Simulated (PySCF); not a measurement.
C7H11FO2: results and run times by method

C7H11FO2 (SMILES COC(=O)C(F)=CC(C)C) has 21 atoms, and is taken here as neutral and with spin multiplicity 1. A run at the PBE0/def2-SVP level (195 basis functions) took 17 s in PySCF, on 1 thread of an AMD EPYC 7B13 (Zen 3).

Neighbour distances: C–F 1.35 Å, C–O 1.21 to 1.42 Å, C–C 1.33 to 1.53 Å, C–H 1.08 to 1.10 Å. Single points, computed with PySCF 2.14.0 (with in-house routines). Settings: density fitting. Each one ran with 1 thread of an AMD EPYC 7B13 (Zen 3).

Method  Basis                     Energy (hartree)  HOMO–LUMO gap (eV)  Dipole (D)  Wall time
revPBE  6-31+G* (202 functions)   −523.49255        4.22                0.47        64 s
PBE0    def2-SVP (195 functions)  −522.67715        6.40                0.33        17 s

No ratio is drawn from the two times, since the runs differ in settings.

Times are wall-clock times, each measured once on a shared host, where other jobs can slow it. Results belong to these settings; their convergence is not shown here.
